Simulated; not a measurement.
# How long does CCSD(T) take for CH3SSi?

CH3SSi has 6 atoms, and is taken here with a charge of −1 and with spin multiplicity 1. A run at the CCSD(T)/def2-TZVPPD level (187 basis functions) needed 43 s, on 2 threads of an Arm Neoverse V1. Every run below took under a minute.

Neighbour distances: C–S 1.65 Å, Si–C 1.86 Å, Si–H 1.51 to 1.52 Å. Single points, computed with an electronic-structure code. Settings: def2-TZVPPD (187 functions). Each run used 2 threads of an Arm Neoverse V1.
- PBE-D4: 2.9 s; energy −727.21670 hartree
- r²SCAN-D4: 6.0 s; energy −727.50442 hartree
- B3LYP-D4: 4.0 s; energy −727.63839 hartree
- PBE0-D4: 3.3 s; energy −727.27353 hartree, HOMO–LUMO gap 2.36 eV
- ωB97M-V: 15 s; energy −727.51947 hartree
- CCSD(T) (11 frozen orbitals): 43 s; energy −726.57741 hartree, correlation energy −0.53188 hartree

With matching settings and hardware, r²SCAN-D4 took about 2.1 times as long as PBE-D4, ωB97M-V about 5.1 times and CCSD(T) about 15 times. The highest filled level lies above zero in at least one run, where the extra charge is then held only by the finite basis.

The CCSD(T) run was launched with `dft run in.yaml --threads 2 --pin off --events-out ev --progress --plain --max-ram 4352MiB`.

Each time is the wall time of a single run on a shared host, where other jobs can slow it. The times of the program are those of a development build of December 2026. Unless noted, its times include a search for a lower state from other starts. Results belong to these settings; their convergence is not shown here.
